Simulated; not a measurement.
# AlF2: results and run times by method

AlF2 has 3 atoms, and is taken here with a charge of +1 and with spin multiplicity 5, which need not be its ground state. A run at the CCSD(T)/def2-QZVPP level (184 basis functions) needed 6.5 min, on 4 threads of an Intel Xeon Platinum 8375C (Ice Lake).

Neighbour distances: Al–F 1.81 Å. Single points, computed with an electronic-structure code. Settings: unrestricted.

| Method | Basis | Energy (hartree) | Correlation energy (hartree) | Wall time | Hardware | Notes |
| --- | --- | --- | --- | --- | --- | --- |
| PBE | cc-pVDZ (46 functions) | −441.12074 | – | 7.0 s | 1 thread, Arm Neoverse V2 |  |
| r²SCAN | cc-pVDZ (46 functions) | −441.32924 | – | 40 s | 1 thread, Arm Neoverse V2 |  |
| HF | cc-pVDZ (46 functions) | −440.24017 | – | 2.6 s | 1 thread, Arm Neoverse V2 |  |
| B3LYP | cc-pVDZ (46 functions) | −441.44062 | – | 6.5 s | 1 thread, Arm Neoverse V2 |  |
| PBE0 | cc-pVDZ (46 functions) | −441.12823 | – | 6.0 s | 1 thread, Arm Neoverse V2 |  |
| ωB97M-V | cc-pVDZ (46 functions) | −441.35317 | – | 25 s | 1 thread, Arm Neoverse V2 |  |
| B2PLYP | cc-pVDZ (46 functions) | −441.16692 | – | 7.0 s | 1 thread, Arm Neoverse V2 | 7 frozen orbitals |
| MP2 | cc-pVDZ (46 functions) | −440.54697 | −0.30681 | 4.8 s | 1 thread, Arm Neoverse V2 | no frozen orbitals |
| RPA@PBE | cc-pVDZ (46 functions) | −440.76543 | −0.70912 | 9.5 s | 1 thread, Arm Neoverse V2 | 7 frozen orbitals |
| CCSD(T) | cc-pVDZ (46 functions) | −440.56954 | −0.32938 | 22 s | 1 thread, Arm Neoverse V2 | 7 frozen orbitals |
| CCSD(T) | def2-TZVPP (104 functions) | −440.77853 | −0.45002 | 30 s | 1 × NVIDIA H100 + 2 threads, AMD EPYC 7R13 (Zen 3) | 7 frozen orbitals |
| CCSD(T) | def2-QZVPP (184 functions) | −440.84259 | −0.49547 | 6.5 min | 4 threads, Intel Xeon Platinum 8375C (Ice Lake) | 7 frozen orbitals |
| CCSDT(Q) | cc-pVDZ (46 functions) | −440.57892 | −0.33874 | 2.2 min | 1 thread, Arm Neoverse V2 | 7 frozen orbitals |

No ratio to PBE/cc-pVDZ is drawn for the higher levels, because of different hardware or settings or searches for a lower state. CCSDT(Q)/cc-pVDZ lies 9.38 millihartree below CCSD(T)/cc-pVDZ. The T1 diagnostic reaches 0.059, so coupled cluster is less dependable here than usual. A busy host probably lengthened the run of CCSD(T)/def2-TZVPP.

The CCSD(T)/def2-QZVPP run was launched with `dft run in.yaml --threads 4 --pin off --events-out ev --progress --plain --max-ram 9574MiB`.

Each time is the wall time of a single run on a shared host, where other jobs can slow it. Other jobs may have used the GPU too. The times of the program are those of a development build of December 2026. Unless noted, its times include a search for a lower state from other starts. Results belong to these settings; their convergence is not shown here.
